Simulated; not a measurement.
# Timings for GeSiH7Cl: BLYP and PBE0

GeSiH7Cl has 10 atoms, and is taken here as neutral and with spin multiplicity 1. A geometry optimisation at the PBE0-D4/def2-SVP level (103 basis functions) needed 21 s, on 2 threads of an Intel Xeon Platinum 8488C (Sapphire Rapids). Every run below took under a minute.

Neighbour distances at the start include: Ge–Cl 2.19 Å, Ge–Si 2.33 Å, Ge–H 1.54 Å, Si–H 1.49 to 1.50 Å. No bond of normal length joins GeSiH5Cl and H2, which come within 2.15 Å. Geometry optimisation, computed with an electronic-structure code. Settings: def2-SVP (103 functions). PBE0-D4 took 21 s on 2 threads of an Intel Xeon Platinum 8488C (Sapphire Rapids). Result: energy −2829.86667 hartree, dipole 2.12 D.

Neighbour distances at the start include: Ge–Cl 2.22 Å, Ge–Si 2.34 Å, Ge–H 1.55 to 1.56 Å, Si–H 1.50 Å. No bond of normal length joins GeSiH5Cl and H2, which come within 2.18 Å. Geometry optimisation, run with an electronic-structure code. Settings: def2-SVP (103 functions). BLYP took 15 s on 2 threads of an Arm Neoverse V2. Result: energy −2830.42309 hartree, dipole 1.99 D.

The PBE0-D4 run was launched with `dft run input.yaml --threads 2 --pin off --max-ram 3072MiB --backend cpu --events-out ev --progress --plain --runs-dir out`.

Each time is the wall time of a single run on a shared host, where other jobs can slow it. The times of the program are those of a development build of December 2026. Unless noted, its times include a search for a lower state from other starts. The results hold for the settings shown, and need not be converged.
